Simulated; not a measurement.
# In3H3S3Br6 at 3 levels of theory: results, times and hardware

In3H3S3Br6 has 15 atoms, and is taken here as neutral and with spin multiplicity 3, which need not be its ground state. A run at the PBE0-D4/def2-TZVP level (567 basis functions) took 35 s, on one NVIDIA H100 GPU and 2 threads of an AMD EPYC 7R13 (Zen 3).

Neighbour distances: In–Br 2.49 to 2.51 Å, In–S 2.58 to 2.61 Å, S–H 1.37 Å. Single points, computed with an electronic-structure code. Settings: def2-TZVP (567 functions); unrestricted; no search from other starts; density fitting; core potential. Hardware for each run: one NVIDIA H100 GPU and 2 threads of an AMD EPYC 7R13 (Zen 3).
- PBE-D4 (started from an earlier run): 32 s; energy −17209.36915 hartree
- r²SCAN-D4 (started from an earlier run): 33 s; energy −17212.22085 hartree
- PBE0-D4: 35 s; energy −17209.97148 hartree

No ratio to PBE-D4 is drawn for r²SCAN-D4 or PBE0-D4, because of different settings or a start from an earlier run.

The PBE0-D4 run was launched with `dft run in.yaml --threads 2 --pin off --events-out ev --progress --plain --max-ram 32768MiB --backend cuda --devices 0, --max-vram 18GiB`.

Each time is the wall time of a single run on a shared host, where other jobs can slow it. Other jobs may have used the GPU too. The times of the program are those of a development build of December 2026. The results hold for the settings shown, and need not be converged.
